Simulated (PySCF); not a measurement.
# How long does PBE0 take for Mg4Se4?

Mg4Se4 has 8 atoms, and is taken here as neutral and with spin multiplicity 1. An NMR calculation at the PBE0/pcSseg-1 level (228 basis functions) took 2.5 min in PySCF, on 1 thread of an Arm Neoverse N1. Every run below took under five minutes.

Neighbour distances: Mg–Se 2.40 to 2.41 Å, Mg–Mg 3.50 to 3.51 Å. NMR calculations, computed with PySCF 2.14.0 (with in-house routines). Settings: pcSseg-1 (228 functions); density fitting. Each one ran with 1 thread of an Arm Neoverse N1.

| Method | HOMO–LUMO gap (eV) | Wall time | Notes |
| --- | --- | --- | --- |
| KT2 | 2.46 | 94 s |  |
| PBE0 | 4.11 | 2.5 min | also field gradients, a triplet excitation and fields on a grid |

No ratio is drawn from the two times, since the runs differ in settings.

Times are wall-clock times, each measured once on a shared host, where other jobs can slow it. Results belong to these settings; their convergence is not shown here.
